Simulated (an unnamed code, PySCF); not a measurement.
What PBE and full CI cost for InH2Cl

InH2Cl (SMILES [Cl][InH2]) has 4 atoms, and is taken here as neutral and with spin multiplicity 3, which need not be its ground state. A run at the full CI/STO-3G level (38 basis functions) needed 11 s in the unnamed code, on 1 thread of an Arm Neoverse V1.

Neighbour distances: In–Cl 2.28 Å, In–H 1.71 Å. Single points, computed with the unnamed code. Settings: STO-3G (38 functions); unrestricted. Each one ran with 1 thread of an Arm Neoverse V1.

Method    Energy (hartree)  Correlation energy (hartree)  Wall time  Notes
PBE       −6140.34438       –                             3.9 s
SVWN5     −6133.98905       –                             2.3 s
r²SCAN    −6141.32425       –                             11 s
HF        −6138.46359       –                             1.3 s
B3LYP     −6141.12918       –                             4.8 s
PBE0      −6140.72235       –                             4.5 s
ωB97M-V   −6141.27611       –                             49 s
B2PLYP    −6140.47806       –                             5.4 s      23 frozen orbitals
MP2       −6138.49769       −0.03410                      1.4 s      23 frozen orbitals
RPA@PBE   −6138.57761       −0.14241                      6.0 s      23 frozen orbitals
CCSD(T)   −6138.52559       −0.06200                      1.7 s      23 frozen orbitals
CCSDT     −6138.52627       −0.06268                      3.3 s      23 frozen orbitals
CCSDT(Q)  −6138.52633       −0.06274                      4.2 s      23 frozen orbitals
full CI   −6138.52628       –                             11 s       23 frozen orbitals

No ratio to PBE is drawn for the higher levels, because of different settings or searches for a lower state. CCSDT(Q) lies 0.74 millihartree below CCSD(T).

The geometry is the same as above. Single points, computed with PySCF 2.14.0. Settings: STO-3G (38 functions); unrestricted.

Method   Energy (hartree)  Correlation energy (hartree)  Dipole (D)  Notes
PBE      −6140.34437       –                             1.38
r²SCAN   −6141.32388       –                             1.54
B3LYP    −6141.12918       –                             1.60
B2PLYP   −6140.47806       –                             –           23 frozen orbitals
MP2      −6138.49769       −0.03410                      –           23 frozen orbitals
CISD     −6138.52169       −0.05811                      –           23 frozen orbitals
CCSD(T)  −6138.52559       −0.06200                      –           23 frozen orbitals
CCSDT    −6138.52627       −0.06268                      –           23 frozen orbitals

CCSDT lies 0.68 millihartree below CCSD(T).

The full CI run was launched with:
    dft run run.yaml --threads 1 --pin off --max-ram 2610MiB --events-out events.jsonl --progress --plain --runs-dir runs

Each time is the wall time of a single run on a host shared with other jobs, which makes it rough. The times of the unnamed code are those of a development build of December 2026. Unless noted, its times include a search for a lower state from other starts. Results belong to these settings; their convergence is not shown here.
